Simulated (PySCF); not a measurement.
SnNH2I3 at 9 levels of theory: results, times and hardware

SnNH2I3 has 7 atoms, and is taken here as neutral and with spin multiplicity 1. A run at the CCSD(T)/def2-SVP level (128 basis functions) finished in 6.3 min in PySCF, on 2 threads of an Intel Xeon Platinum 8259CL (Cascade Lake).

Neighbour distances: Sn–I 2.66 to 2.68 Å, Sn–N 2.01 Å, N–H 1.01 Å. Single points, run with PySCF 2.14.0. Settings: density fitting; core potential. Each one ran with 2 threads of an Intel Xeon Platinum 8259CL (Cascade Lake).

Method     Basis                       Energy (hartree)  Correlation energy (hartree)  HOMO–LUMO gap (eV)  Dipole (D)  Wall time  Notes
PBE-D4     def2-TZVPP (259 functions)  −1163.47356       –                             2.87                1.57        47 s
SVWN5      def2-TZVPP (259 functions)  −1161.57341       –                             2.76                1.62        38 s
r²SCAN-D4  def2-TZVPP (259 functions)  −1163.97199       –                             3.29                1.62        65 s
B3LYP-D4   def2-TZVPP (259 functions)  −1163.94025       –                             4.24                1.55        28 s
PBE0-D4    def2-TZVPP (259 functions)  −1163.56205       –                             4.74                1.57        28 s
ωB97M-V    def2-TZVPP (259 functions)  −1163.44750       –                             8.64                1.55        2.6 min
PBE-QIDH   def2-TZVPP (259 functions)  −1162.89273       –                             –                   –           33 s       17 frozen orbitals
MP2        def2-TZVPP (259 functions)  −1161.15325       −2.01679                      –                   –           14 s       17 frozen orbitals
CCSD(T)    def2-SVP (128 functions)    −1159.70395       −0.67972                      –                   –           6.3 min    17 frozen orbitals

With matching settings and hardware, ωB97M-V/def2-TZVPP took about 3.3 times as long as PBE-D4/def2-TZVPP, PBE-QIDH/def2-TZVPP about 0.71 times and MP2/def2-TZVPP about 0.30 times. A ratio under one can come from fewer iterations or a quieter host. No ratio to PBE-D4/def2-TZVPP is drawn for CCSD(T)/def2-SVP, since the runs differ in settings.

The CCSD(T)/def2-SVP run was launched with:
    python input.py

Each time is the wall time of a single run on a host shared with other jobs, which makes it rough. The results hold for the settings shown, and need not be converged.
